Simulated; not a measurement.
# BGeSiF at 2 levels of theory: results, times and hardware

BGeSiF (SMILES FB=[Si]=[Ge]) has 4 atoms, and is taken here as neutral and with spin multiplicity 3, which need not be its ground state. A run at the r²SCAN-D4/def2-SVP level (78 basis functions) took 15 s, on 1 thread of an Intel Xeon at 2.5 GHz (Skylake/Cascade Lake). Every run below took under a minute.

Neighbour distances: Ge–Si 2.24 Å, B–Si 1.85 Å, B–F 1.33 Å. Single points, computed with an electronic-structure code. Settings: unrestricted. Each one ran with 1 thread of an Intel Xeon at 2.5 GHz (Skylake/Cascade Lake).
- r²SCAN-D4 (def2-SVP, 78 functions; no search from other starts): 15 s; energy −2490.56232 hartree
- HF (STO-3G, 37 functions): 21 s; energy −2459.59759 hartree

No ratio is drawn from the two times, since the runs differ in settings. ⟨S²⟩ of the unrestricted determinant reaches 2.47, against 2.00 for a pure spin state. A busy host probably lengthened the run of HF/STO-3G.

The r²SCAN-D4/def2-SVP run was launched with `dft run input.yaml --threads 1 --pin off --max-ram 2610MiB --events-out events.jsonl --progress --plain --runs-dir runs`.

Times are wall-clock times, each measured once on a shared host, where other jobs can slow it. The times of the program are those of a development build of December 2026. Unless noted, its times include a search for a lower state from other starts. The results hold for the settings shown, and need not be converged.
